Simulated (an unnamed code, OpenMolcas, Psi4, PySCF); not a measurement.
The cost of calculations on SO3

SO3 has 4 atoms, and is taken here with a charge of −1 and with spin multiplicity 2.

Neighbour distances: S–O 1.42 Å. Single points, run with the unnamed code. Settings: STO-3G (24 functions); unrestricted. Hardware for each run: 1 thread of an Arm Neoverse V1.

Method    Energy (hartree)  Correlation energy (hartree)  Wall time  Notes
PBE       −615.31399        –                             2.2 s
SVWN5     −612.70940        –                             1.3 s
r²SCAN    −615.64575        –                             6.9 s
HF        −614.07974        –                             0.24 s
B3LYP     −615.69548        –                             2.4 s
HSE06     −615.37672        –                             2.7 s
PBE0      −615.39142        –                             2.3 s
B2PLYP    −615.24802        –                             2.3 s      8 frozen orbitals
MP2       −614.19591        −0.11617                      0.26 s     8 frozen orbitals
RPA@PBE   −614.30114        −0.27164                      2.8 s      8 frozen orbitals
CCSD(T)   −614.22635        −0.14661                      0.52 s     8 frozen orbitals
CCSDT     −614.22807        −0.14833                      2.4 s      8 frozen orbitals
CCSDT(Q)  −614.22831        −0.14857                      3.6 s      8 frozen orbitals
full CI   −614.22814        –                             7.8 s      8 frozen orbitals

No ratio to PBE is drawn for the higher levels, because of different settings or searches for a lower state. CCSDT(Q) lies 1.96 millihartree below CCSD(T).

Neighbour distances: S–O 1.42 Å. Single points, run with Psi4 1.11. Settings: 6-311+G** (96 functions); unrestricted.

Method  Energy (hartree)  Correlation energy (hartree)  Hardware                                                Notes
revPBE  −623.73718        –                             1 thread, Intel Xeon Platinum 8259CL (Cascade Lake)     also forces
M06-L   −623.82608        –                             1 thread, Intel Xeon Platinum 8259CL (Cascade Lake)     also forces
HF      −622.05362        –                             1 thread, Intel Xeon at 2.5 GHz (Skylake/Cascade Lake)  also forces
PBE0    −623.47507        –                             1 thread, Intel Xeon Platinum 8259CL (Cascade Lake)     also forces
B2PLYP  −623.53009        –                             1 thread, Intel Xeon at 2.5 GHz (Skylake/Cascade Lake)  8 frozen orbitals; density fitting for correlation
MP2     −622.78329        −0.72967                      1 thread, Intel Xeon at 2.5 GHz (Skylake/Cascade Lake)  8 frozen orbitals
MP3     −622.76752        −0.71391                      1 thread, Intel Xeon at 2.7 GHz                         8 frozen orbitals
CCSD    −622.78305        −0.72944                      1 thread, Intel Xeon Platinum 8259CL (Cascade Lake)     8 frozen orbitals

The highest filled level lies above zero in at least one run, where the extra charge is then held only by the finite basis. MP2 gives 100 % of the correlation energy of CCSD.

Neighbour distances: S–O 1.42 Å. Single points, computed with PySCF 2.14.0. Settings: 6-311+G** (96 functions); unrestricted. Each run used 1 thread of an Arm Neoverse V2.

Method   Energy (hartree)  Correlation energy (hartree)  Notes
PBE      −623.49099        –
r²SCAN   −623.74398        –
B3LYP    −623.85954        –
B2PLYP   −623.52900        –                             8 frozen orbitals
CCSD(T)  −622.80970        −0.75685                      8 frozen orbitals

The highest filled level lies above zero in at least one run, where the extra charge is then held only by the finite basis.

Neighbour distances: S–O 1.42 Å. Single points, computed with OpenMolcas 26.06. Settings: 6-311+G** (96 functions); unrestricted. Each one ran with 1 thread of an Arm Neoverse V1.

Method  Energy (hartree)
PBE     −623.49179
r²SCAN  −623.74462
HF      −622.05904
PBE0    −623.49144

The highest filled level lies above zero in at least one run, where the extra charge is then held only by the finite basis.

The CCSD(T)/6-311+G** run was launched with:
    OMP_NUM_THREADS=1 python run.py

Each time is the wall time of a single run on a shared host, where other jobs can slow it. The times of the unnamed code are those of a development build of December 2026. Unless noted, its times include a search for a lower state from other starts. The results hold for the settings shown, and need not be converged.
